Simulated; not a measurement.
Mg4 at 11 levels of theory: results, times and hardware

Mg4 has 4 atoms, and is taken here as neutral and with spin multiplicity 3, which need not be its ground state. A run at the CCSD(T)/def2-TZVPP level (128 basis functions) took 64 s, on 4 threads of an Arm Neoverse N1, building on an earlier run. Every run below took under five minutes.

Neighbour distances: Mg–Mg 2.94 to 3.04 Å. Single points, run with an electronic-structure code. Settings: unrestricted; started from an earlier run. Each one ran with 4 threads of an Arm Neoverse N1.

Method    Basis                       Energy (hartree)  Correlation energy (hartree)  Wall time  Notes
PBE       def2-TZVP (128 functions)   −799.78439        –                             3.0 s      no search from other starts
revPBE    def2-TZVP (128 functions)   −800.10041        –                             3.2 s      no search from other starts
B97M-V    def2-TZVP (128 functions)   −800.08594        –                             12 s       no search from other starts
r²SCAN    def2-TZVP (128 functions)   −800.15881        –                             9.5 s      no search from other starts
HF        def2-TZVP (128 functions)   −798.38312        –                             4.8 s      no search from other starts
LC-ωPBE   def2-TZVP (128 functions)   −799.92583        –                             11 s       no search from other starts
PBE0      def2-TZVP (128 functions)   −799.85084        –                             18 s
PBE-QIDH  def2-TZVP (128 functions)   −799.69571        –                             7.5 s      4 frozen orbitals; no search from other starts
MP2       def2-TZVP (128 functions)   −799.14441        −0.76130                      4.1 s      4 frozen orbitals; no search from other starts
RPA@PBE   def2-TZVP (128 functions)   −799.57577        −1.22318                      4.7 s      4 frozen orbitals; no search from other starts
CCSD(T)   def2-TZVPP (128 functions)  −799.21474        −0.83162                      64 s       4 frozen orbitals; no search from other starts

No ratio to PBE/def2-TZVP is drawn for the higher levels, because of different settings or a start from an earlier run. ⟨S²⟩ of the unrestricted determinant reaches 2.52, against 2.00 for a pure spin state.

The CCSD(T)/def2-TZVPP run was launched with:
    dft run in.yaml --threads 4 --pin off --events-out ev --progress --plain --max-ram 3916MiB

Each time is the wall time of a single run on a shared host, where other jobs can slow it. The times of the program are those of a development build of December 2026. Unless noted, its times include a search for a lower state from other starts. The results hold for the settings shown, and need not be converged.
